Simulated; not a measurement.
The cost of calculations on C2H3AlCl2O

C2H3AlCl2O has 9 atoms, and is taken here as neutral and with spin multiplicity 1. A run at the CCSD(T)/def2-TZVPP level (261 basis functions) finished in 47 s, on 4 threads of an Intel Xeon 6975P-C (Granite Rapids). Every run below took under a minute.

Neighbour distances include: Al–Cl 2.07 Å, C–Cl 1.81 Å, Al–O 1.73 Å, Al–C 1.93 to 2.26 Å. Single points, computed with an electronic-structure code. Hardware for each run: 4 threads of an Intel Xeon 6975P-C (Granite Rapids).

Method     Basis                       Energy (hartree)  Correlation energy (hartree)  HOMO–LUMO gap (eV)  Dipole (D)  Wall time  Notes
BLYP-D4    def2-TZVPP (261 functions)  −1316.24247       –                             4.95                –           1.2 s
revPBE-D4  def2-TZVPP (261 functions)  −1316.02815       –                             5.07                –           1.3 s
B97M-V     def2-TZVPP (261 functions)  −1315.95899       –                             5.57                –           4.6 s
r²SCAN-D4  def2-TZVPP (261 functions)  −1316.11040       –                             5.64                2.69        2.8 s      also forces
BHLYP-D4   def2-TZVPP (261 functions)  −1316.20030       –                             9.14                –           2.2 s
HSE06-D4   def2-TZVPP (261 functions)  −1315.66388       –                             6.38                –           2.3 s
PBE0-D4    def2-TZVPP (261 functions)  −1315.69323       –                             7.15                –           2.2 s
B2PLYP     def2-TZVPP (261 functions)  −1315.78207       –                             –                   –           3.5 s      18 frozen orbitals
MP2        def2-QZVPP (471 functions)  −1314.59652       −1.09846                      –                   –           14 s       18 frozen orbitals
RPA@PBE    def2-TZVPP (261 functions)  −1315.01250       −1.62448                      –                   –           3.2 s      18 frozen orbitals
CCSD(T)    def2-TZVPP (261 functions)  −1314.56370       −1.10479                      –                   –           47 s       18 frozen orbitals

On like hardware and at like settings, B2PLYP/def2-TZVPP took about 2.8 times as long as BLYP-D4/def2-TZVPP, RPA@PBE/def2-TZVPP about 2.6 times and CCSD(T)/def2-TZVPP about 38 times. No ratio to BLYP-D4/def2-TZVPP is drawn for r²SCAN-D4/def2-TZVPP or MP2/def2-QZVPP, since the runs differ in settings.

The CCSD(T)/def2-TZVPP run was launched with:
    dft run in.yaml --threads 4 --pin off --events-out ev --progress --plain --max-ram 10444MiB

Times are wall-clock times, each measured once on a shared host, where other jobs can slow it. The program was a development build of December 2026, and later builds may differ in speed. Unless noted, its times include a search for a lower state from other starts. Results belong to these settings; their convergence is not shown here.
